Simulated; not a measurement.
# How long does HSE06 take for Ge13Si3?

The system is a crystal of composition Ge13Si3. A run at the HSE06 level (16 atoms, 3×3×3 k mesh) took 8.9 min, on 4 threads of an Intel Xeon Platinum 8259CL (Cascade Lake). Every run below took under ten minutes.

Cell: 16 atoms, space group Cm, edges of 7.951, 7.953 and 7.953 Å, angles of 60°, 22.22 Å³ per atom. Single points with bands on a path, computed with an electronic-structure code. Settings: no spin polarisation. Hardware for each run: 4 threads of an Intel Xeon Platinum 8259CL (Cascade Lake).

| Method | Basis | k mesh | Gap (eV) | Pressure (GPa) | Largest force (eV/Å) | Wall time | Notes |
| --- | --- | --- | --- | --- | --- | --- | --- |
| PBEsol | PAW, 420 eV | 3×3×3 | 0.14 | −0.1 | 0.017 | 21 s | also forces and stress |
| r²SCAN | PAW, 500 eV | 6×6×6 | 0.46 | 0.1 | 0.023 | 3.1 min | also forces and stress |
| HSE06 | PAW, 420 eV | 3×3×3 | 0.81 | – | – | 8.9 min | also fields on a grid |

No ratio to PBEsol is drawn for r²SCAN or HSE06, since the runs differ in settings. From PBEsol to HSE06 the gap goes from 0.14 to 0.81 eV.

The HSE06 run was launched with `dft run input.yaml --threads 4 --pin off --max-ram 10240MiB --backend cpu --events-out ev --progress --plain --runs-dir out`.

Each time is the wall time of a single run on a shared host, where other jobs can slow it. The program was a development build of December 2026, and later builds may differ in speed. Gaps are read on the k mesh, which can miss the band edges. Results belong to these settings; their convergence is not shown here.
